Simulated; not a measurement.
Rb2CdSe2O6: results and run times by method

The system is a crystal of composition Rb2CdSe2O6. A run at the HSE06 level (11 atoms, 4×4×4 k mesh) took 2.6 min, on one NVIDIA H100 GPU and 2 threads of an AMD EPYC 7R13 (Zen 3).

Cell: 11 atoms, space group R-3m, edges of 7.365 Å, angles of 46°, 17.15 Å³ per atom. Single points with forces, stress and bands on a path, run with an electronic-structure code. Settings: no spin polarisation. Each one ran with one NVIDIA H100 GPU and 2 threads of an AMD EPYC 7R13 (Zen 3).

Method  Basis        k mesh  Gap (eV)  Pressure (GPa)  Largest force (eV/Å)  Wall time  Notes
PBE     PAW, 420 eV  6×6×6   3.86      4.0             0.769                 15 s
r²SCAN  PAW, 500 eV  6×6×6   4.46      0.0             0.000                 16 s
HSE06   PAW, 420 eV  4×4×4   5.46      −0.3            0.640                 2.6 min    also fields on a grid
PBE0    PAW, 420 eV  4×4×4   6.21      −0.4            0.631                 2.7 min

No ratio to PBE is drawn for r²SCAN, HSE06 or PBE0, since the runs differ in settings.

Starting cell: 11 atoms, space group R-3m, edges of 7.522 Å, angles of 45.7°, 18.09 Å³ per atom. Relaxation of cell and atoms, run with an electronic-structure code. Settings: plane waves to 500 eV with PAW; a 6×6×6 k mesh; no spin polarisation. r²SCAN took 27 s on one NVIDIA H100 GPU and 2 threads of an AMD EPYC 7R13 (Zen 3). Result: relaxed volume 17.15 Å³/atom, gap 4.46 eV.

Each time is the wall time of a single run on a host shared with other jobs, which makes it rough. Other jobs may have used the GPU too. The program was a development build of December 2026, and later builds may differ in speed. Gaps are read on the k mesh, which can miss the band edges. Results belong to these settings; their convergence is not shown here.
